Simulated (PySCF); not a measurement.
# What PBE and CCSD(T) cost for BHOBr2

BHOBr2 has 5 atoms, and is taken here as neutral and with spin multiplicity 1. A run at the CCSD(T)/def2-TZVPP level (172 basis functions) needed 2.7 min in PySCF, on 2 threads of an Intel Xeon Platinum 8259CL (Cascade Lake). Every run below took under five minutes.

Neighbour distances: B–Br 1.91 to 1.93 Å, B–O 1.34 Å, O–H 0.96 Å. Single points, computed with PySCF 2.14.0. Settings: def2-TZVPP (172 functions); density fitting. Each run used 2 threads of an Intel Xeon Platinum 8259CL (Cascade Lake).

| Method | Energy (hartree) | Correlation energy (hartree) | HOMO–LUMO gap (eV) | Dipole (D) | Wall time | Notes |
| --- | --- | --- | --- | --- | --- | --- |
| PBE-D4 | −5248.27282 | – | 5.38 | 1.70 | 14 s |  |
| SVWN5 | −5241.26698 | – | 5.28 | 1.74 | 11 s |  |
| r²SCAN-D4 | −5249.07968 | – | 6.02 | 1.76 | 19 s |  |
| B3LYP-D4 | −5249.22512 | – | 7.17 | 1.73 | 9.3 s |  |
| PBE0-D4 | −5248.45481 | – | 7.62 | 1.74 | 9.3 s |  |
| ωB97M-V | −5248.84428 | – | 11.92 | 1.78 | 42 s |  |
| PBE-QIDH | −5247.73780 | – | – | – | 9.6 s | 30 frozen orbitals |
| MP2 | −5245.79303 | −0.65590 | – | – | 3.3 s | 30 frozen orbitals |
| CCSD(T) | −5245.85149 | −0.71436 | – | – | 2.7 min | 30 frozen orbitals |

On like hardware and at like settings, PBE-QIDH took about 0.68 times as long as PBE-D4, MP2 about 0.23 times and CCSD(T) about 11 times. A ratio under one can come from fewer iterations or a quieter host. MP2 gives 92 % of the correlation energy of CCSD(T).

The CCSD(T) run was launched with `python input.py`.

Times are wall-clock times, each measured once on a host shared with other jobs, which makes it rough. The results hold for the settings shown, and need not be converged.
